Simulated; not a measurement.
# What PBE and PBE0 cost for MoOF4

MoOF4 has 6 atoms, and is taken here with a charge of −1 and with spin multiplicity 2. A run at the PBE0-D4/def2-TZVPD level (240 basis functions) needed 8.0 s, on 4 threads of an Arm Neoverse V2, building on an earlier run. Every run below took under ten seconds.

Neighbour distances: Mo–F 1.85 Å, Mo–O 1.67 Å. Single points, run with an electronic-structure code. Settings: def2-TZVPD (240 functions); unrestricted; no search from other starts; core potential; started from an earlier run. Hardware for each run: 4 threads of an Arm Neoverse V2.
- PBE-D4: 4.7 s; energy −542.95304 hartree
- r²SCAN-D4: 9.5 s; energy −543.21045 hartree
- PBE0-D4: 8.0 s; energy −542.88016 hartree

No ratio to PBE-D4 is drawn for r²SCAN-D4 or PBE0-D4, because of a start from an earlier run. The highest filled level lies above zero in at least one run, where the extra charge is then held only by the finite basis.

The PBE0-D4 run was launched with `dft run in.yaml --threads 4 --pin off --events-out ev --progress --plain --max-ram 3916MiB`.

Each time is the wall time of a single run on a host shared with other jobs, which makes it rough. The program was a development build of December 2026, and later builds may differ in speed. Results belong to these settings; their convergence is not shown here.
